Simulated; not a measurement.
# The cost of calculations on CH4AlBSn

CH4AlBSn has 8 atoms, and is taken here as neutral and with spin multiplicity 1. A run at the r²SCAN-D4/def2-SVP level (92 basis functions) finished in 6.0 s, on 1 thread of an AMD EPYC (Zen 3). Every run below took under ten seconds.

Neighbour distances include: Al–Sn 2.69 Å, Sn–C 2.32 Å, B–Sn 2.20 Å, Al–C 2.07 Å. Single points, run with an electronic-structure code. Each run used 1 thread of an AMD EPYC (Zen 3).

| Method | Basis | Energy (hartree) | Wall time | Notes |
| --- | --- | --- | --- | --- |
| r²SCAN-D4 | def2-SVP (92 functions) | −521.91397 | 6.0 s | no search from other starts; core potential |
| HF | STO-3G (50 functions) | −6266.30245 | 2.9 s |  |

No ratio is drawn from the two times, since the runs differ in settings.

The r²SCAN-D4/def2-SVP run was launched with `dft run input.yaml --threads 1 --pin off --max-ram 2610MiB --events-out events.jsonl --progress --plain --runs-dir runs`.

Each time is the wall time of a single run on a host shared with other jobs, which makes it rough. The program was a development build of December 2026, and later builds may differ in speed. Unless noted, its times include a search for a lower state from other starts. The results hold for the settings shown, and need not be converged.
